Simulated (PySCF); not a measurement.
# How long does B3LYP take for C6H7FO?

C6H7FO (SMILES O=C1C=C(F)CCC1) has 15 atoms, and is taken here as neutral and with spin multiplicity 1. An NMR calculation at the B3LYP/pcSseg-1 level (171 basis functions) took 19 s in PySCF, on 1 thread of an Arm Neoverse V1.

Neighbour distances: C–F 1.35 Å, C–O 1.21 Å, C–C 1.33 to 1.53 Å, C–H 1.08 to 1.10 Å. NMR calculations, computed with PySCF 2.14.0 (with in-house routines). Settings: pcSseg-1 (171 functions); density fitting. Each one ran with 1 thread of an Arm Neoverse V1.
- B3LYP: 19 s; mean C shielding 79.6 ppm, mean H shielding 29.07 ppm, HOMO–LUMO gap 5.39 eV
- PBE0 (also field gradients): 21 s; mean C shielding 86.0 ppm, mean H shielding 28.94 ppm, HOMO–LUMO gap 5.88 eV

No ratio is drawn from the two times, since the runs differ in settings.

Times are wall-clock times, each measured once on a shared host, where other jobs can slow it. Results belong to these settings; their convergence is not shown here.
